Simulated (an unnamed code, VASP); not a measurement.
# The cost of calculations on NaGaSb2

The system is a crystal of composition NaGaSb2. A run at the HSE06 level (8 atoms, 2×2×2 k mesh) finished in 28 min in VASP, with 1 MPI rank on an AMD EPYC 7R13 (Zen 3).

Cell: 8 atoms, space group Cmcm, edges of 4.696, 7.246 and 6.853 Å, angles of 90°, 90° and 71.1°, 27.57 Å³ per atom. Single point with forces, stress and fields on a grid, computed with VASP 6.6.1. Settings: plane waves to 400 eV with PAW (Ga_d, Na_pv, Sb); a 2×2×2 k mesh; no spin polarisation. HSE06 took 28 min with 1 MPI rank on an AMD EPYC 7R13 (Zen 3). Result: no gap, pressure 20.2 GPa, largest force 5.528 eV/Å.

The forces show that the atoms are well away from equilibrium. The time of HSE06 includes a first step with PBE, which took 40 s. A busy host probably lengthened the run of HSE06.

The cell is the same as above. Single point with forces and stress, computed with the unnamed code. Settings: plane waves to 420 eV with PAW; a 4×4×3 k mesh; no spin polarisation; PBE. Result: no gap, pressure 20.6 GPa, largest force 5.932 eV/Å.

The forces show that the atoms are well away from equilibrium.

Each step of the HSE06 run was launched with `mpirun -np 1 vasp_std > vasp.out`.

Each time is the wall time of a single run on a host shared with other jobs, which makes it rough. The unnamed code was a development build of December 2026. The 2×2×2 mesh is coarse, and a denser one would cost more. Results belong to these settings; their convergence is not shown here.
